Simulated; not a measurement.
# What HF and r²SCAN cost for GaSiH2F2

GaSiH2F2 (SMILES F[SiH+][GaH][F]) has 6 atoms, and is taken here with a charge of +1 and with spin multiplicity 1. A run at the r²SCAN-D4/def2-SVP level (88 basis functions) needed 0.83 s, on 2 threads of an Intel Xeon 6975P-C (Granite Rapids). Every run below took under ten seconds.

Neighbour distances include: Ga–Si 2.60 Å, Ga–F 1.72 Å, Si–F 1.59 Å, Ga–H 1.54 Å. Single points, run with an electronic-structure code. Each run used 2 threads of an Intel Xeon 6975P-C (Granite Rapids).

| Method | Basis | Energy (hartree) | HOMO–LUMO gap (eV) | Wall time | Notes |
| --- | --- | --- | --- | --- | --- |
| r²SCAN-D4 | def2-SVP (88 functions) | −2414.36346 | 3.39 | 0.83 s | no search from other starts |
| HF | STO-3G (39 functions) | −2383.52092 | – | 0.18 s |  |

No cost ratio is given, since the runs differ in settings.

The r²SCAN-D4/def2-SVP run was launched with `dft run input.yaml --threads 2 --pin off --max-ram 4350MiB --events-out events.jsonl --progress --plain --runs-dir runs`.

Times are wall-clock times, each measured once on a shared host, where other jobs can slow it. The program was a development build of December 2026, and later builds may differ in speed. Unless noted, its times include a search for a lower state from other starts. The results hold for the settings shown, and need not be converged.
